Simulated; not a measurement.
# What r²SCAN and HSE06 cost for Li8Ba8F24

The system is a supercell of composition Li8Ba8F24. A run at the HSE06 level (40 atoms, 1×1×1 shifted k mesh) needed 58 s, on 8 threads of an Intel Xeon Platinum 8259CL (Cascade Lake).

Cell: 40 atoms, edges of 7.917 Å, angles of 90°, 12.41 Å³ per atom. Single points with forces, populations and analysis of states, computed with an electronic-structure code. Settings: a 1×1×1 shifted k mesh; no spin polarisation; symmetry off. Each run used 8 threads of an Intel Xeon Platinum 8259CL (Cascade Lake).
- r²SCAN (plane waves to 500 eV with PAW): 12 s; gap 6.37 eV, largest force 0.166 eV/Å
- HSE06 (plane waves to 420 eV with PAW): 58 s; gap 7.73 eV, largest force 0.075 eV/Å

No ratio is drawn from the two times, since the runs differ in settings.

The HSE06 run was launched with `dft run in.yaml --threads 8 --pin off --max-ram 13300MiB --runs-dir r --events-out ev --progress --plain`.

Each time is the wall time of a single run on a shared host, where other jobs can slow it. The program was a development build of December 2026, and later builds may differ in speed. Gaps lie between the cell's highest filled and lowest empty level on the k mesh. The 1×1×1 mesh is coarse, and a denser one would cost more. Results belong to these settings; their convergence is not shown here.
